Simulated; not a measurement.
Timings for AlGeH4F: HF and r²SCAN

AlGeH4F has 7 atoms, and is taken here as neutral and with spin multiplicity 1. A run at the r²SCAN-D4/def2-SVP level (84 basis functions) finished in 1.2 s, on 1 thread of an Intel Xeon 6975P-C (Granite Rapids). Every run below took under ten seconds.

Neighbour distances: Al–Ge 2.61 Å, Ge–F 1.81 Å, Al–H 1.54 to 1.71 Å. Single points, computed with an electronic-structure code. Each one ran with 1 thread of an Intel Xeon 6975P-C (Granite Rapids).

Method     Basis                    Energy (hartree)  HOMO–LUMO gap (eV)  Wall time  Notes
r²SCAN-D4  def2-SVP (84 functions)  −2421.17093       4.37                1.2 s      no search from other starts
HF         STO-3G (36 functions)    −2390.99708       –                   0.16 s

No cost ratio is given, since the runs differ in settings.

The r²SCAN-D4/def2-SVP run was launched with:
    dft run input.yaml --threads 1 --pin off --max-ram 2610MiB --events-out events.jsonl --progress --plain --runs-dir runs

Each time is the wall time of a single run on a shared host, where other jobs can slow it. The times of the program are those of a development build of December 2026. Unless noted, its times include a search for a lower state from other starts. The results hold for the settings shown, and need not be converged.
